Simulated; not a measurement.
# C3H9DyS3 at 6 levels of theory: results, times and hardware

C3H9DyS3 has 16 atoms, and is taken here as neutral and with spin multiplicity 6, which need not be its ground state. A run at the RPA@PBE/def2-SVP level (219 basis functions) needed 2.1 min, on 4 threads of an Arm Neoverse V1, building on an earlier run. Every run below took under ten minutes.

Neighbour distances include: Dy–S 2.52 to 2.55 Å, Dy–C 2.84 to 3.28 Å, C–S 1.83 to 1.84 Å, Dy–H 2.36 to 2.62 Å. Single points, computed with an electronic-structure code. Settings: unrestricted; no search from other starts; core potential; started from an earlier run. Hardware for each run: 4 threads of an Arm Neoverse V1.

| Method | Basis | Energy (hartree) | Correlation energy (hartree) | Dipole (D) | Wall time | Notes |
| --- | --- | --- | --- | --- | --- | --- |
| PBE-D4 | def2-SVP (219 functions) | −2197.83491 | – | – | 80 s |  |
| r²SCAN-D4 | def2-TZVP (351 functions) | −2198.59619 | – | 1.79 | 6.0 min | also forces |
| HF | def2-TZVP (351 functions) | −2193.50417 | – | 2.02 | 4.7 min | also forces |
| PBE0-D4 | def2-SVP (219 functions) | −2197.77968 | – | – | 2.4 min |  |
| MP2 | def2-SVP (219 functions) | −2194.70160 | −1.75865 | – | 2.1 min | 22 frozen orbitals |
| RPA@PBE | def2-SVP (219 functions) | −2195.43625 | −2.70558 | – | 2.1 min | 22 frozen orbitals |

No ratio to PBE-D4/def2-SVP is drawn for the higher levels, because of different settings or a start from an earlier run.

The RPA@PBE/def2-SVP run was launched with `dft run in.yaml --threads 4 --pin off --events-out ev --progress --plain --max-ram 6963MiB`.

Each time is the wall time of a single run on a host shared with other jobs, which makes it rough. The times of the program are those of a development build of December 2026. The results hold for the settings shown, and need not be converged.
